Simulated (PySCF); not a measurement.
# What KT3 and PBE0 cost for C3HNS

C3HNS (SMILES C#CN=C=S) has 6 atoms, and is taken here as neutral and with spin multiplicity 1. An NMR calculation at the PBE0/pcSseg-2 level (201 basis functions) finished in 18 s in PySCF, on 1 thread of an Intel Xeon Platinum 8488C (Sapphire Rapids). Every run below took under a minute.

Neighbour distances: C–S 1.56 Å, C–N 1.19 to 1.29 Å, C–C 1.20 Å, C–H 1.06 Å. NMR calculations, computed with PySCF 2.14.0 (with in-house routines). Settings: pcSseg-2 (201 functions); density fitting. Each one ran with 1 thread of an Intel Xeon Platinum 8488C (Sapphire Rapids).

| Method | Mean C shielding (ppm) | Mean H shielding (ppm) | HOMO–LUMO gap (eV) | Wall time | Notes |
| --- | --- | --- | --- | --- | --- |
| KT3 | 116.9 | 30.61 | 4.17 | 18 s |  |
| B97-2 | 108.7 | 30.58 | 5.69 | 12 s |  |
| PBE0 | 106.6 | 30.46 | 5.96 | 18 s | also field gradients and fields on a grid |
| ωB97X-D | 104.1 | 30.46 | 9.32 | 16 s |  |

With matching settings and hardware, ωB97X-D took about as long as KT3. No ratio to KT3 is drawn for PBE0, since the runs differ in settings.

Each time is the wall time of a single run on a host shared with other jobs, which makes it rough. The results hold for the settings shown, and need not be converged.
